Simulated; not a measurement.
# In2SbAs: results and run times by method

The system is a periodic cell of composition In2SbAs. A run at the HSE06+SOC level (64 atoms, 1×1×1 k mesh) needed 16 min, on one NVIDIA GB300 GPU and 8 threads of an Arm Neoverse V2.

Cell: 64 atoms, space group P1, edges of 12.603 Å, angles of 90°, 31.28 Å³ per atom. Single points with forces, populations and analysis of states, run with an electronic-structure code. Settings: a 1×1×1 k mesh. Each one ran with one NVIDIA GB300 GPU and 8 threads of an Arm Neoverse V2.

| Method | Basis | Gap (eV) | Largest force (eV/Å) | Wall time | Notes |
| --- | --- | --- | --- | --- | --- |
| PBE | PAW, 420 eV | none | 0.245 | 6.3 s | no spin polarisation |
| r²SCAN | PAW, 500 eV | none | 0.265 | 12 s | no spin polarisation |
| HSE06+SOC | PAW, 420 eV | – | 0.265 | 16 min | noncollinear spin |

No ratio to PBE is drawn for r²SCAN or HSE06+SOC, since the runs differ in settings. At one k point in this cell, the results of HSE06+SOC may be off.

The HSE06+SOC run was launched with `dft run in.yaml --threads 8 --pin off --max-ram 118750MiB --runs-dir r --events-out ev --progress --plain --backend cuda --devices 0,`.

Times are wall-clock times, each measured once on a host shared with other jobs, which makes it rough. Other jobs may have used the GPU too. The times of the program are those of a development build of December 2026. With spin, its times can include a search for a lower state. The 1×1×1 mesh is coarse, and a denser one would cost more. Results belong to these settings; their convergence is not shown here.
